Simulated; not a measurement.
# Timings for Y2GaAlN4: PBE and r²SCAN

The system is a crystal of composition Y2GaAlN4. A relaxation of cell and atoms at the r²SCAN level (16 atoms, 6×6×6 k mesh) finished in 28 min, on 2 threads of an Intel Xeon at 2.5 GHz (Skylake/Cascade Lake).

Starting cell: 16 atoms, space group Ima2, edges of 6.863 Å, angles of 60°, 14.29 Å³ per atom. Relaxation of cell and atoms, computed with an electronic-structure code. Further output: fields on a grid. Settings: plane waves to 500 eV with PAW; a 6×6×6 k mesh; no spin polarisation. r²SCAN took 28 min on 2 threads of an Intel Xeon at 2.5 GHz (Skylake/Cascade Lake). Result: relaxed volume 14.47 Å³/atom, gap 1.42 eV.

Starting cell: 16 atoms, space group Ima2, edges of 6.905 Å, angles of 60°, 14.55 Å³ per atom. Relaxation of cell and atoms, computed with an electronic-structure code. Settings: plane waves to 420 eV with PAW; an 8×8×8 k mesh; no spin polarisation. PBE took 15 min on 2 threads of an Arm Neoverse V2. Result: relaxed volume 14.75 Å³/atom, gap 1.01 eV.

The r²SCAN run was launched with `dft run input.yaml --threads 2 --pin off --max-ram 5120MiB --backend cpu --events-out ev --progress --plain --runs-dir out`.

Times are wall-clock times, each measured once on a shared host, where other jobs can slow it. The times of the program are those of a development build of December 2026. Gaps are read on the k mesh, which can miss the band edges. Results belong to these settings; their convergence is not shown here.
